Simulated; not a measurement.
# Timings for LuF3: PBE and r²SCAN

The system is a crystal of composition LuF3. A run at the r²SCAN level (8 atoms, 4×8×4 k mesh) took 60 s, on 1 thread of an Arm Neoverse V1. Every run below took under ten minutes.

Starting cell: 8 atoms, space group P2_1/m, edges of 5.008, 3.325 and 6.674 Å, angles of 90°, 108.9° and 90°, 13.14 Å³ per atom. Relaxation of cell and atoms, computed with an electronic-structure code. Settings: plane waves to 420 eV with PAW; a 4×6×4 k mesh; no spin polarisation. PBE took 5.0 min on 1 thread of an Arm Neoverse V1. Result: relaxed volume 15.59 Å³/atom, gap 6.61 eV.

Another cell: 8 atoms, space group P2_1/m, edges of 6.134, 3.344 and 6.862 Å, angles of 90°, 112.1° and 90°, 16.30 Å³ per atom. Single point with forces and stress, run with an electronic-structure code. Settings: plane waves to 500 eV with PAW; a 4×8×4 k mesh; no spin polarisation. r²SCAN took 60 s on 1 thread of an Arm Neoverse V1. Result: gap 7.31 eV, pressure −3.5 GPa, largest force 0.301 eV/Å.

The r²SCAN run was launched with `dft run input.yaml --threads 1 --pin off --max-ram 2560MiB --backend cpu --events-out ev --progress --plain --runs-dir out`.

Times are wall-clock times, each measured once on a shared host, where other jobs can slow it. The program was a development build of December 2026, and later builds may differ in speed. Gaps are read on the k mesh, which can miss the band edges. Results belong to these settings; their convergence is not shown here.
